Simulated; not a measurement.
# How long does r²SCAN take for CH9AlSi2?

CH9AlSi2 (SMILES C[SiH2][SiH+][AlH3-]) has 13 atoms, and is taken here as neutral and with spin multiplicity 1. A run at the r²SCAN-D4/def2-SVP level (113 basis functions) finished in 2.0 s, on 2 threads of an Arm Neoverse V2.

Neighbour distances include: Si–Si 2.35 Å, Al–Si 2.49 Å, Si–C 1.90 Å, Si–H 1.48 to 1.49 Å. Single points, computed with an electronic-structure code. Each one ran with 2 threads of an Arm Neoverse V2.

| Method | Basis | Energy (hartree) | Wall time | Notes |
| --- | --- | --- | --- | --- |
| r²SCAN-D4 | def2-SVP (113 functions) | −864.45305 | 2.0 s | no search from other starts |
| HF | STO-3G (41 functions) | −852.78605 | 0.16 s |  |

No ratio is drawn from the two times, since the runs differ in settings.

The r²SCAN-D4/def2-SVP run was launched with `dft run input.yaml --threads 2 --pin off --max-ram 4350MiB --events-out events.jsonl --progress --plain --runs-dir runs`.

Times are wall-clock times, each measured once on a host shared with other jobs, which makes it rough. The times of the program are those of a development build of December 2026. Unless noted, its times include a search for a lower state from other starts. Results belong to these settings; their convergence is not shown here.
